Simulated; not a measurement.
How long does r²SCAN take for NaPF6?

The system is a crystal of composition NaPF6. A relaxation of cell and atoms at the r²SCAN+rVV10 level (8 atoms, 6×6×6 k mesh) needed 37 s, on 4 threads of an Arm Neoverse V1. Every run below took under a minute.

Starting cell: 8 atoms, space group Fm-3m, edges of 5.552 Å, angles of 120°, 120° and 90°, 15.12 Å³ per atom. Relaxation of cell and atoms, run with an electronic-structure code. Settings: plane waves to 500 eV with PAW; a 6×6×6 k mesh; no spin polarisation. r²SCAN+rVV10 took 37 s on 4 threads of an Arm Neoverse V1. Result: relaxed volume 14.27 Å³/atom, gap 8.37 eV.

Starting cell: 8 atoms, space group Fm-3m, edges of 5.593 Å, angles of 60°, 15.46 Å³ per atom. Relaxation of cell and atoms, computed with an electronic-structure code. Settings: plane waves to 420 eV with PAW; a 6×6×6 k mesh; no spin polarisation. PBE took 14 s on 1 thread of an Arm Neoverse V2. Result: relaxed volume 15.60 Å³/atom, gap 7.04 eV.

The r²SCAN+rVV10 run was launched with:
    dft run input.yaml --threads 4 --pin off --max-ram 4608MiB --backend cpu --events-out ev --progress --plain --runs-dir out

Each time is the wall time of a single run on a shared host, where other jobs can slow it. The program was a development build of December 2026, and later builds may differ in speed. Gaps are read on the k mesh, which can miss the band edges. The results hold for the settings shown, and need not be converged.
